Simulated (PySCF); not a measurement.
# What PBE0 and B3LYP cost for C5H13GeN

C5H13GeN (SMILES C=[C](C)[GeH2][N](C)C) has 20 atoms, and is taken here as neutral and with spin multiplicity 1. An NMR calculation at the B3LYP/pcSseg-1 level (208 basis functions) took 1.8 min in PySCF, on 1 thread of an Intel Xeon at 2.5 GHz. Every run below took under five minutes.

Neighbour distances include: Ge–N 1.84 Å, Ge–C 1.95 Å, C–N 1.44 Å, C–C 1.34 to 1.50 Å. NMR calculations, run with PySCF 2.14.0 (with in-house routines). Settings: pcSseg-1 (208 functions); density fitting. Each run used 1 thread of an Intel Xeon at 2.5 GHz.

| Method | Mean C shielding (ppm) | Mean H shielding (ppm) | HOMO–LUMO gap (eV) | Wall time | Notes |
| --- | --- | --- | --- | --- | --- |
| B3LYP | 98.9 | 28.17 | 5.50 | 1.8 min |  |
| PBE0 | 104.7 | 27.99 | 5.93 | 1.8 min | continuum solvent, dichloromethane |

No cost ratio is given, since the runs differ in settings.

Times are wall-clock times, each measured once on a host shared with other jobs, which makes it rough. Results belong to these settings; their convergence is not shown here.
